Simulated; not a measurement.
# C45H29N9: results and run times by method

C45H29N9 has 83 atoms, and is taken here with a charge of −1 and with spin multiplicity 2. A run at the PBE0-D4/def2-SVP level (901 basis functions) took 23 s, on one NVIDIA H100 GPU and 4 threads of an AMD EPYC 7R13 (Zen 3). Every run below took under a minute.

Neighbour distances: C–N 1.33 to 1.35 Å, C–C 1.39 to 1.48 Å, C–H 1.10 to 1.11 Å. Single points, computed with an electronic-structure code. Settings: def2-SVP (901 functions); unrestricted; no search from other starts; density fitting. Hardware for each run: one NVIDIA H100 GPU and 4 threads of an AMD EPYC 7R13 (Zen 3).
- PBE-D4 (started from an earlier run): 15 s; energy −2220.97660 hartree
- PBE0-D4: 23 s; energy −2221.07514 hartree

No cost ratio is given, since the runs differ in settings.

The PBE0-D4 run was launched with `dft run in.yaml --threads 4 --pin off --events-out ev --progress --plain --max-ram 46080MiB --backend cuda --devices 0, --max-vram 37GiB`.

Times are wall-clock times, each measured once on a host shared with other jobs, which makes it rough. Other jobs may have used the GPU too. The times of the program are those of a development build of December 2026. Results belong to these settings; their convergence is not shown here.
